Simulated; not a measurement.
# CH4AlClF2: results and run times by method

CH4AlClF2 has 9 atoms, and is taken here as neutral and with spin multiplicity 1. A geometry optimisation at the B3LYP-D4/def2-SVP level (98 basis functions) took 31 s, on 2 threads of an Intel Xeon Platinum 8259CL (Cascade Lake). Every run below took under a minute.

Neighbour distances at the start include: Al–Cl 2.10 Å, Al–F 1.66 Å, Al–C 1.96 Å, F–H 0.93 Å. No bond of normal length joins CH3AlClF and HF, which come within 2.11 Å. Geometry optimisation, run with an electronic-structure code. Settings: def2-SVP (98 functions). B3LYP-D4 took 31 s on 2 threads of an Intel Xeon Platinum 8259CL (Cascade Lake). Result: energy −942.63530 hartree, dipole 4.72 D.

Neighbour distances at the start include: Al–Cl 2.20 Å, Al–F 1.67 Å, Al–C 1.93 Å, F–H 0.93 Å. No bond of normal length joins CH3AlClF and HF, which come within 2.57 Å. Geometry optimisation, run with an electronic-structure code. Settings: def2-SVP (98 functions). PBE-D4 took 40 s on 2 threads of an Arm Neoverse V1. Result: energy −942.02554 hartree, dipole 2.10 D.

The B3LYP-D4 run was launched with `dft run input.yaml --threads 2 --pin off --max-ram 3072MiB --backend cpu --events-out ev --progress --plain --runs-dir out`.

Times are wall-clock times, each measured once on a host shared with other jobs, which makes it rough. The program was a development build of December 2026, and later builds may differ in speed. Unless noted, its times include a search for a lower state from other starts. The results hold for the settings shown, and need not be converged.
